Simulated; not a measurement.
# Timings for Al48N49: PBE, HSE06 and more

The system is a supercell of composition Al48N49 with a charge of −1 per cell. A run at the HSE06 level (97 atoms, 1×1×1 shifted k mesh) needed 57 s, on one NVIDIA H100 GPU and 2 threads of an AMD EPYC 7R13 (Zen 3). Every run below took under a minute.

Cell: 97 atoms, edges of 9.341, 10.787 and 9.967 Å, angles of 90°, 10.35 Å³ per atom. Single points with forces, populations and analysis of states, computed with an electronic-structure code. Settings: a 1×1×1 shifted k mesh; no spin polarisation; symmetry off.

| Method | Basis | Gap (eV) | Largest force (eV/Å) | Wall time | Hardware |
| --- | --- | --- | --- | --- | --- |
| PBE | PAW, 420 eV | 3.32 | 0.210 | 3.1 s | 1 × NVIDIA H100 + 4 threads, AMD EPYC 7R13 (Zen 3) |
| r²SCAN | PAW, 500 eV | 3.84 | 0.238 | 5.3 s | 1 × NVIDIA H100 + 4 threads, AMD EPYC 7R13 (Zen 3) |
| HSE06 | PAW, 420 eV | 4.66 | 0.273 | 57 s | 1 × NVIDIA H100 + 2 threads, AMD EPYC 7R13 (Zen 3) |

No ratio to PBE is drawn for r²SCAN or HSE06, since the runs differ in hardware or settings. The gap is 1.34 eV wider with HSE06 than with PBE.

The HSE06 run was launched with `dft run in.yaml --threads 2 --pin off --max-ram 30400MiB --runs-dir r --events-out ev --progress --plain --backend cuda --devices 0, --max-vram 18GiB`.

Times are wall-clock times, each measured once on a host shared with other jobs, which makes it rough. Other jobs may have used the GPU too. The times of the program are those of a development build of December 2026. Gaps lie between the cell's highest filled and lowest empty level on the k mesh. The results hold for the settings shown, and need not be converged.
